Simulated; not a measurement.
# C4H10Te at 2 levels of theory: results, times and hardware

C4H10Te (SMILES CCC[Te]C) has 15 atoms, and is taken here as neutral and with spin multiplicity 1. A run at the r²SCAN-D4/def2-SVP level (132 basis functions) needed 5.1 s, on 2 threads of an Arm Neoverse N1. Every run below took under ten seconds.

Neighbour distances: C–Te 2.16 to 2.17 Å, C–C 1.52 Å, C–H 1.08 to 1.09 Å. Single points, run with an electronic-structure code. Each run used 2 threads of an Arm Neoverse N1.

| Method | Basis | Energy (hartree) | Wall time | Notes |
| --- | --- | --- | --- | --- |
| r²SCAN-D4 | def2-SVP (132 functions) | −426.33609 | 5.1 s | no search from other starts; core potential |
| HF | STO-3G (57 functions) | −6702.59453 | 0.86 s |  |

No ratio is drawn from the two times, since the runs differ in settings.

The r²SCAN-D4/def2-SVP run was launched with `dft run input.yaml --threads 2 --pin off --max-ram 4350MiB --events-out events.jsonl --progress --plain --runs-dir runs`.

Times are wall-clock times, each measured once on a shared host, where other jobs can slow it. The times of the program are those of a development build of December 2026. Unless noted, its times include a search for a lower state from other starts. The results hold for the settings shown, and need not be converged.
